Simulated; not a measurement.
# C2H3NOSe at 2 levels of theory: results, times and hardware

C2H3NOSe (SMILES C[Se](=O)C#N) has 8 atoms, and is taken here as neutral and with spin multiplicity 1. A run at the r²SCAN-D4/def2-SVP level (103 basis functions) took 0.56 s, on 2 threads of an AMD EPYC 9R45 (Zen 5).

Neighbour distances: Se–O 1.59 Å, C–Se 1.92 to 1.97 Å, C–N 1.14 Å, C–H 1.09 Å. Single points, run with an electronic-structure code. Each run used 2 threads of an AMD EPYC 9R45 (Zen 5).

| Method | Basis | Energy (hartree) | Wall time | Notes |
| --- | --- | --- | --- | --- |
| r²SCAN-D4 | def2-SVP (103 functions) | −2608.86727 | 0.56 s | no search from other starts |
| HF | STO-3G (41 functions) | −2577.47805 | 0.12 s |  |

No ratio is drawn from the two times, since the runs differ in settings.

The r²SCAN-D4/def2-SVP run was launched with `dft run input.yaml --threads 2 --pin off --max-ram 4350MiB --events-out events.jsonl --progress --plain --runs-dir runs`.

Times are wall-clock times, each measured once on a shared host, where other jobs can slow it. The times of the program are those of a development build of December 2026. Unless noted, its times include a search for a lower state from other starts. The results hold for the settings shown, and need not be converged.
